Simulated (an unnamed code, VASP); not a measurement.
# BaTl2Br4: results and run times by method

The system is a crystal of composition BaTl2Br4. A relaxation of cell and atoms at the r²SCAN+rVV10 level (7 atoms, 4×6×4 k mesh) finished in 5.7 min in the unnamed code, on 4 threads of an Arm Neoverse V1.

Starting cell: 7 atoms, space group P2/m, edges of 7.363, 4.734 and 8.272 Å, angles of 90°, 108.3° and 90°, 39.11 Å³ per atom. Relaxation of cell and atoms, computed with the unnamed code. Further output: fields on a grid. Settings: plane waves to 500 eV with PAW; a 4×6×4 k mesh; no spin polarisation. r²SCAN+rVV10 took 5.7 min on 4 threads of an Arm Neoverse V1. Result: relaxed volume 33.73 Å³/atom, gap 2.77 eV.

The cell is the same as at the start above. Single point with forces, stress and fields on a grid, computed with VASP 6.6.1. Settings: plane waves to 500 eV with PAW (Ba_sv, Br, Tl_d); a 4×6×4 k mesh; no spin polarisation; PBEsol. Result: gap 2.56 eV, pressure 0.2 GPa, largest force 0.068 eV/Å.

The r²SCAN+rVV10 run was launched with `dft run input.yaml --threads 4 --pin off --max-ram 4608MiB --backend cpu --events-out ev --progress --plain --runs-dir out`.

Times are wall-clock times, each measured once on a host shared with other jobs, which makes it rough. The times of the unnamed code are those of a development build of December 2026. Gaps are read on the k mesh, which can miss the band edges. The results hold for the settings shown, and need not be converged.
